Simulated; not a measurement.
Ba7Hf8MoO24: results and run times by method

The system is a supercell of composition Ba7Hf8MoO24 with a charge of +1 per cell. A run at the HSE06 level (40 atoms, 1×1×1 shifted k mesh) finished in 18 s, on one NVIDIA GB200 GPU and 8 threads of an Arm Neoverse V2.

Cell: 40 atoms, edges of 8.315 Å, angles of 90°, 14.37 Å³ per atom. Single point with forces, populations and analysis of states, computed with an electronic-structure code. Settings: plane waves to 420 eV with PAW; a 1×1×1 shifted k mesh; spin-polarised; symmetry off. HSE06 took 18 s on one NVIDIA GB200 GPU and 8 threads of an Arm Neoverse V2. Result: gap 3.51 eV, largest force 0.374 eV/Å, net moment 3.00 μB.

Starting cell: 40 atoms, edges of 8.315 Å, angles of 90°, 14.37 Å³ per atom. Its atoms' positions may differ from those above. Relaxation of the atoms, run with an electronic-structure code. Further output: populations. Settings: plane waves to 420 eV with PAW; a 1×1×1 shifted k mesh; spin-polarised; symmetry off. PBEsol took 12 s on one NVIDIA GB200 GPU and 8 threads of an Arm Neoverse V2. Result: gap 1.38 eV, net moment 3.00 μB.

The HSE06 run was launched with:
    dft run in.yaml --threads 8 --pin off --max-ram 118750MiB --runs-dir r --events-out ev --progress --plain --backend cuda --devices 0, --max-vram 170GiB

Times are wall-clock times, each measured once on a host shared with other jobs, which makes it rough. Other jobs may have used the GPU too. The times of the program are those of a development build of December 2026. With spin, its times can include a search for a lower state. Gaps lie between the cell's highest filled and lowest empty level on the k mesh. The 1×1×1 mesh is coarse, and a denser one would cost more. Results belong to these settings; their convergence is not shown here.
